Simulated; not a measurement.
Timings for C2H4BClO: BLYP, CCSD(T) and more

C2H4BClO (SMILES ClBC1CO1) has 9 atoms, and is taken here as neutral and with spin multiplicity 1. A run at the CCSD(T)/def2-TZVPP level (222 basis functions) needed 2.8 min, on 2 threads of an Arm Neoverse V1. Every run below took under five minutes.

Neighbour distances include: B–Cl 1.74 Å, C–O 1.39 to 1.43 Å, C–C 1.49 Å, B–C 1.54 Å. Single points, computed with an electronic-structure code. Hardware for each run: 2 threads of an Arm Neoverse V1.

Method      Basis                       Energy (hartree)  Correlation energy (hartree)  HOMO–LUMO gap (eV)  Dipole (D)  Wall time  Notes
BLYP-D4     def2-TZVPP (222 functions)  −638.90935        –                             3.94                –           3.5 s
revPBE-D4   def2-TZVPP (222 functions)  −638.84639        –                             3.93                –           3.2 s
B97M-V      def2-TZVPP (222 functions)  −638.83476        –                             4.70                –           15 s
r²SCAN-D4   def2-TZVPP (222 functions)  −638.83118        –                             4.52                2.06        8.0 s      also forces
HSE06-D4    def2-TZVPP (222 functions)  −638.58749        –                             5.70                –           4.8 s
PBE0-D4     def2-TZVPP (222 functions)  −638.60531        –                             6.49                –           4.4 s
r²SCAN0-D4  def2-TZVPP (222 functions)  −638.80696        –                             6.91                –           8.0 s
B2PLYP      def2-TZVPP (222 functions)  −638.68407        –                             –                   –           8.5 s      9 frozen orbitals
MP2         def2-QZVPP (418 functions)  −638.11191        −0.91442                      –                   –           31 s       9 frozen orbitals
RPA@PBE     def2-TZVPP (222 functions)  −638.49825        −1.37516                      –                   –           7.5 s      9 frozen orbitals
CCSD(T)     def2-TZVPP (222 functions)  −638.10162        −0.92477                      –                   –           2.8 min    9 frozen orbitals

At the same numerical settings on the same kind of machine, B2PLYP/def2-TZVPP took about 2.4 times as long as BLYP-D4/def2-TZVPP, RPA@PBE/def2-TZVPP about 2.1 times and CCSD(T)/def2-TZVPP about 48 times. No ratio to BLYP-D4/def2-TZVPP is drawn for r²SCAN-D4/def2-TZVPP or MP2/def2-QZVPP, since the runs differ in settings.

The CCSD(T)/def2-TZVPP run was launched with:
    dft run in.yaml --threads 2 --pin off --events-out ev --progress --plain --max-ram 4352MiB

Times are wall-clock times, each measured once on a shared host, where other jobs can slow it. The times of the program are those of a development build of December 2026. Unless noted, its times include a search for a lower state from other starts. The results hold for the settings shown, and need not be converged.
